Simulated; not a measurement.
# C3H9FGeO at 8 levels of theory: results, times and hardware

C3H9FGeO (SMILES CC[O][GeH]([CH3])[F]) has 15 atoms, and is taken here as neutral and with spin multiplicity 1. A run at the CCSD(T)/def2-TZVPP level (329 basis functions) finished in 20 s, on one NVIDIA H100 GPU and 2 threads of an AMD EPYC 7R13 (Zen 3). Every run below took under a minute.

Neighbour distances include: Ge–F 1.75 Å, Ge–O 1.76 Å, Ge–C 1.92 Å, C–O 1.42 Å. Single points, computed with an electronic-structure code. Hardware for each run: one NVIDIA H100 GPU and 2 threads of an AMD EPYC 7R13 (Zen 3).

| Method | Basis | Energy (hartree) | Correlation energy (hartree) | HOMO–LUMO gap (eV) | Dipole (D) | Wall time | Notes |
| --- | --- | --- | --- | --- | --- | --- | --- |
| PBE-D4 | def2-TZVPP (329 functions) | −2371.34463 | – | 6.52 | 1.78 | 2.4 s | also forces |
| r²SCAN-D4 | def2-TZVPP (329 functions) | −2371.84133 | – | 7.28 | 1.84 | 3.7 s | also forces |
| PBE0-D4 | def2-TZVPP (329 functions) | −2371.42092 | – | 9.05 | – | 3.5 s |  |
| ωB97M-V | def2-TZVPP (329 functions) | −2371.76317 | – | 13.03 | 1.87 | 8.0 s | also forces |
| ωB97X-V | def2-TZVPP (329 functions) | −2371.72032 | – | 13.50 | – | 4.9 s |  |
| B2PLYP | def2-TZVPP (329 functions) | −2371.41702 | – | – | – | 4.4 s | 14 frozen orbitals |
| MP2 | def2-QZVPP (644 functions) | −2370.37824 | −1.61077 | – | – | 8.5 s | 14 frozen orbitals |
| CCSD(T) | def2-TZVPP (329 functions) | −2370.06758 | −1.35654 | – | – | 20 s | 14 frozen orbitals |

No ratio to PBE-D4/def2-TZVPP is drawn for the higher levels, because of different settings or a GPU on a shared host.

The CCSD(T)/def2-TZVPP run was launched with `dft run in.yaml --threads 2 --pin off --events-out ev --progress --plain --max-ram 32768MiB --backend cuda --devices 0, --max-vram 18GiB`.

Each time is the wall time of a single run on a host shared with other jobs, which makes it rough. Other jobs may have used the GPU too. The times of the program are those of a development build of December 2026. Unless noted, its times include a search for a lower state from other starts. The results hold for the settings shown, and need not be converged.
